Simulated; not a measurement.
# Timings for BSi3H8Br: HF and r²SCAN

BSi3H8Br (SMILES B[SiH2][SiH2][SiH2]Br) has 13 atoms, and is taken here as neutral and with spin multiplicity 1. A run at the r²SCAN-D4/def2-SVP level (140 basis functions) needed 3.3 s, on 2 threads of an Intel Xeon Platinum 8259CL (Cascade Lake). Every run below took under ten seconds.

Neighbour distances include: Si–Br 2.25 Å, Si–Si 2.32 to 2.35 Å, B–Si 1.94 Å, Si–H 1.46 to 1.48 Å. Single points, run with an electronic-structure code. Each one ran with 2 threads of an Intel Xeon Platinum 8259CL (Cascade Lake).

| Method | Basis | Energy (hartree) | HOMO–LUMO gap (eV) | Wall time | Notes |
| --- | --- | --- | --- | --- | --- |
| r²SCAN-D4 | def2-SVP (140 functions) | −3471.57337 | 3.47 | 3.3 s | no search from other starts |
| HF | STO-3G (58 functions) | −3430.55886 | – | 0.54 s |  |

No cost ratio is given, since the runs differ in settings.

The r²SCAN-D4/def2-SVP run was launched with `dft run input.yaml --threads 2 --pin off --max-ram 5220MiB --events-out events.jsonl --progress --plain --runs-dir runs`.

Times are wall-clock times, each measured once on a shared host, where other jobs can slow it. The times of the program are those of a development build of December 2026. Unless noted, its times include a search for a lower state from other starts. Results belong to these settings; their convergence is not shown here.
